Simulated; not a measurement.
# The cost of calculations on Li9F9

Li9F9 has 18 atoms, and is taken here with a charge of −1 and with spin multiplicity 2. A run at the PBE0-D4/def2-TZVP level (405 basis functions) finished in 54 s, on 4 threads of an Arm Neoverse V1.

Neighbour distances: Li–F 1.77 to 1.84 Å, Li–Li 2.44 to 3.11 Å. Single points, computed with an electronic-structure code. Settings: def2-TZVP (405 functions); unrestricted; no search from other starts. Hardware for each run: 4 threads of an Arm Neoverse V1.
- PBE-D4 (started from an earlier run): 20 s; energy −966.85277 hartree
- B97M-V (started from an earlier run): 90 s; energy −967.80694 hartree
- PBE0-D4: 54 s; energy −966.87367 hartree

No ratio to PBE-D4 is drawn for B97M-V or PBE0-D4, because of different settings or a start from an earlier run. The highest filled level lies above zero in at least one run, where the extra charge is then held only by the finite basis.

The PBE0-D4 run was launched with `dft run in.yaml --threads 4 --pin off --events-out ev --progress --plain --max-ram 6963MiB`.

Times are wall-clock times, each measured once on a host shared with other jobs, which makes it rough. The program was a development build of December 2026, and later builds may differ in speed. Results belong to these settings; their convergence is not shown here.
